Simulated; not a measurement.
# What PBE and PBE0 cost for Mg7O7

Mg7O7 has 14 atoms, and is taken here as neutral and with spin multiplicity 1. A run at the PBE0-D4/def2-SVP level (224 basis functions) took 14 s, on 4 threads of an Arm Neoverse V2. Every run below took under a minute.

Neighbour distances: Mg–Mg 2.69 to 3.50 Å, Mg–O 1.83 to 2.16 Å. Single points, computed with an electronic-structure code. Settings: def2-SVP (224 functions); no search from other starts. Each one ran with 4 threads of an Arm Neoverse V2.
- PBE-D4 (started from an earlier run): 16 s; energy −1925.46876 hartree
- PBE0-D4: 14 s; energy −1925.54717 hartree, HOMO–LUMO gap 0.84 eV

No ratio is drawn from the two times, since the runs differ in settings.

The PBE0-D4 run was launched with `dft run in.yaml --threads 4 --pin off --events-out ev --progress --plain --max-ram 6963MiB`.

Times are wall-clock times, each measured once on a host shared with other jobs, which makes it rough. The times of the program are those of a development build of December 2026. Results belong to these settings; their convergence is not shown here.
